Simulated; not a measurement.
# CH2AlClI: results and run times by method

CH2AlClI (SMILES [CH][AlH-]([Cl])[I]) has 6 atoms, and is taken here with a charge of −1 and with spin multiplicity 3, which need not be its ground state. A run at the CCSD(T)/def2-SVPD level (122 basis functions) took 68 s, on 2 threads of an Arm Neoverse V1.

Neighbour distances include: Al–I 2.63 Å, Al–Cl 2.21 Å, Al–C 1.93 Å, Al–H 1.60 Å. Single points, run with an electronic-structure code. Settings: unrestricted; core potential. Each one ran with 2 threads of an Arm Neoverse V1.

| Method | Basis | Energy (hartree) | Correlation energy (hartree) | Wall time | Notes |
| --- | --- | --- | --- | --- | --- |
| PBE0 | def2-TZVPD (203 functions) | −1039.47688 | – | 13 s | also forces |
| MP2 | def2-TZVPPD (229 functions) | −1038.16254 | −0.88747 | 9.6 s | 15 frozen orbitals |
| CCSD(T) | def2-SVPD (122 functions) | −1037.48782 | −0.49486 | 68 s | 15 frozen orbitals |

No ratio to PBE0/def2-TZVPD is drawn for MP2/def2-TZVPPD or CCSD(T)/def2-SVPD, since the runs differ in settings.

Another geometry was used too. Neighbour distances include: Al–I 2.60 Å, Al–Cl 2.10 Å, Al–C 1.94 Å, Al–H 1.57 Å. Single point, computed with an electronic-structure code. Settings: def2-SVPD (122 functions); unrestricted; no search from other starts; core potential. r²SCAN-D4 took 4.8 s on 2 threads of an Arm Neoverse V1. Result: energy −1039.53540 hartree.

The CCSD(T)/def2-SVPD run was launched with `dft run input.yaml --threads 2 --pin off --max-ram 4350MiB --events-out events.jsonl --progress --plain --runs-dir runs`.

Each time is the wall time of a single run on a shared host, where other jobs can slow it. The times of the program are those of a development build of December 2026. Unless noted, its times include a search for a lower state from other starts. Results belong to these settings; their convergence is not shown here.
